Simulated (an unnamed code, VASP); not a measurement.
# How long does PBE0 take for Zn16HS16?

The system is a supercell of composition Zn16HS16 with a charge of +1 per cell. A run at the PBE0 level (33 atoms, 1×1×1 k mesh) finished in 9.2 min in VASP, with 1 MPI rank on an AMD EPYC (Zen 5).

Cell: 33 atoms, edges of 9.429 Å, angles of 109.5°, 19.55 Å³ per atom. Single points with forces, run with the unnamed code. Settings: no spin polarisation. Each run used one NVIDIA H100 GPU and 2 threads of an AMD EPYC 7R13 (Zen 3).

| Method | Basis | k mesh | Gap (eV) | Largest force (eV/Å) |
| --- | --- | --- | --- | --- |
| LDA | PAW (an earlier set), 420 eV | 1×1×1 shifted | 2.92 | 0.096 |
| PBE | PAW (an earlier set), 420 eV | 2×2×2 shifted | 3.04 | 0.114 |
| r²SCAN | PAW (an earlier set), 500 eV | 1×1×1 shifted | 3.45 | 0.067 |

No ratio to PBE is drawn for r²SCAN, since the runs differ in settings. A busy host probably lengthened the runs of LDA, PBE and r²SCAN.

Cell: 33 atoms, edges of 9.429 Å, angles of 109.5°, 19.55 Å³ per atom. Its atoms' positions may differ from those above. Single points with forces and stress, computed with VASP 6.6.1. Settings: plane waves to 400 eV with PAW (H, S, Zn); a 1×1×1 k mesh; no spin polarisation.

| Method | Largest force (eV/Å) | Wall time | Hardware | Notes |
| --- | --- | --- | --- | --- |
| PBE | 0.013 | 3.3 min | 1 MPI rank, Intel Xeon Platinum 8481C (Sapphire Rapids) |  |
| PBE0 | 0.272 | 9.2 min | 1 MPI rank, AMD EPYC (Zen 5) | PRECFOCK = Fast |

No cost ratio is given, since the runs differ in hardware. The time of PBE0 includes a first step with PBE, which took 1.9 min.

Each step of the PBE0 run was launched with `mpirun -np 1 vasp_gam > vasp.out`.

Times are wall-clock times, each measured once on a shared host, where other jobs can slow it. Gaps lie between the cell's highest filled and lowest empty level on the k mesh. The 1×1×1 mesh is coarse, and a denser one would cost more. The results hold for the settings shown, and need not be converged.
